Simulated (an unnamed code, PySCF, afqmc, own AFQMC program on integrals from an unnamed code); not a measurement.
What PBE and CCSDT(Q) cost for CH4Si

CH4Si has 6 atoms, and is taken here as neutral and with spin multiplicity 1. A run at the CCSDT(Q)/cc-pVTZ level (120 basis functions) needed 40 s in the unnamed code, on one NVIDIA H100 GPU and 2 threads of an AMD EPYC 7R13 (Zen 3).

Neighbour distances: Si–C 1.70 Å, Si–H 1.48 Å, C–H 1.08 Å. The geometry need not be a minimum. Single points, computed with the unnamed code.

Method          Basis                       Energy (hartree)  Correlation energy (hartree)  Wall time  Hardware                                            Notes
PBE             cc-pVTZ (120 functions)     −329.75254        –                             13 s       1 × NVIDIA H100 + 2 threads, AMD EPYC 7R13 (Zen 3)  unrestricted
r²SCAN          cc-pVTZ (120 functions)     −329.90941        –                             18 s       1 × NVIDIA H100 + 2 threads, AMD EPYC 7R13 (Zen 3)  unrestricted
HF              cc-pVTZ (120 functions)     −329.08813        –                             3.8 s      1 thread, AMD EPYC 7R13 (Zen 3)                     unrestricted
B3LYP           cc-pVTZ (120 functions)     −329.99163        –                             18 s       1 × NVIDIA H100 + 2 threads, AMD EPYC 7R13 (Zen 3)  unrestricted
HSE06           cc-pVTZ (120 functions)     −329.77700        –                             24 s       1 × NVIDIA H100 + 2 threads, AMD EPYC 7R13 (Zen 3)  unrestricted
PBE0            cc-pVTZ (120 functions)     −329.78623        –                             17 s       1 × NVIDIA H100 + 2 threads, AMD EPYC 7R13 (Zen 3)  unrestricted
B2PLYP          cc-pVTZ (120 functions)     −329.80324        –                             14 s       1 × NVIDIA H100 + 2 threads, AMD EPYC 7R13 (Zen 3)  6 frozen orbitals; unrestricted
RPA@PBE         cc-pVTZ (120 functions)     −329.60322        −0.54015                      27 s       1 × NVIDIA H100 + 2 threads, AMD EPYC 7R13 (Zen 3)  6 frozen orbitals; unrestricted
SC-NEVPT2(8,8)  cc-pVDZ (52 functions)      −329.29942        –                             7.5 s      1 thread, Arm Neoverse V1                           frozen core
CCSD(T)         cc-pVTZ (120 functions)     −329.42695        −0.34038                      4.2 s      1 thread, AMD EPYC 7R13 (Zen 3)                     6 frozen orbitals
CCSD(T)         def2-QZVPP (247 functions)  −329.45319        −0.35628                      4.8 s      1 × NVIDIA H100 + 1 thread, AMD EPYC 7R13 (Zen 3)   6 frozen orbitals
CCSDT           6-31G* (42 functions)       −329.29101        −0.25118                      97 s       1 thread, Arm Neoverse V1                           6 frozen orbitals; unrestricted; no search from other starts; also forces
CCSDT(Q)        cc-pVTZ (120 functions)     −329.42878        −0.34221                      40 s       1 × NVIDIA H100 + 2 threads, AMD EPYC 7R13 (Zen 3)  6 frozen orbitals

No ratio to PBE/cc-pVTZ is drawn for the higher levels, because of different hardware or settings or searches for a lower state. ⟨S²⟩ of the unrestricted determinant reaches 0.32, against 0.00 for a pure spin state. CCSDT(Q)/cc-pVTZ lies 1.83 millihartree below CCSD(T)/cc-pVTZ. The T1 diagnostic reaches 0.069, so coupled cluster is less dependable here than usual. A busy host probably lengthened several of these runs.

Another geometry was used too. Neighbour distances: Si–C 1.71 Å, Si–H 1.49 Å, C–H 1.09 Å. Single point, computed with afqmc (an in-house AFQMC program). Settings: def2-TZVP (92 functions); unrestricted; 12 correlated electrons; integrals made beforehand; AFQMC/CISD (phaseless, with the CISD trial state; statistical error 0.20 millihartree). Result: energy −329.41506 hartree.

Another geometry was used too. Neighbour distances: Si–C 1.75 Å, Si–H 1.46 Å, C–H 1.08 Å. Single points, computed with PySCF 2.14.0. Settings: STO-3G (18 functions). Each run used 1 thread of an Arm Neoverse V2.

Method   Energy (hartree)  Correlation energy (hartree)  HOMO–LUMO gap (eV)  Dipole (D)  Notes
PBE      −325.85823        –                             4.49                0.72
r²SCAN   −326.03052        –                             4.81                0.77
PBE0     −325.90728        –                             6.56                0.80
B2PLYP   −325.85617        –                             –                   –           6 frozen orbitals
MP2      −325.33647        −0.12241                      –                   –           6 frozen orbitals
CISD     −325.36230        −0.14824                      –                   –           6 frozen orbitals
CCSD(T)  −325.37799        −0.16393                      –                   –           6 frozen orbitals
CCSDTQ   −325.37873        −0.16467                      –                   –           6 frozen orbitals

CCSDTQ lies 0.74 millihartree below CCSD(T).

The geometry is the same as just above. Single points, run with the unnamed code. Settings: STO-3G (18 functions). Each run used 1 thread of an Arm Neoverse V1.

Method   Energy (hartree)  Wall time  Notes
PBE      −325.85823        1.1 s
full CI  −325.37875        3.9 s      6 frozen orbitals

With matching settings and hardware, full CI took about 3.5 times as long as PBE.

The CCSDT(Q)/cc-pVTZ run was launched with:
    dft run in.yaml --threads 2 --pin off --events-out ev --progress --plain --max-ram 24576MiB --backend cuda --devices 0, --max-vram 18GiB

Times are wall-clock times, each measured once on a host shared with other jobs, which makes it rough. Other jobs may have used the GPU too. The times of the unnamed code are those of a development build of December 2026. Unless noted, its times include a search for a lower state from other starts. Results belong to these settings; their convergence is not shown here.
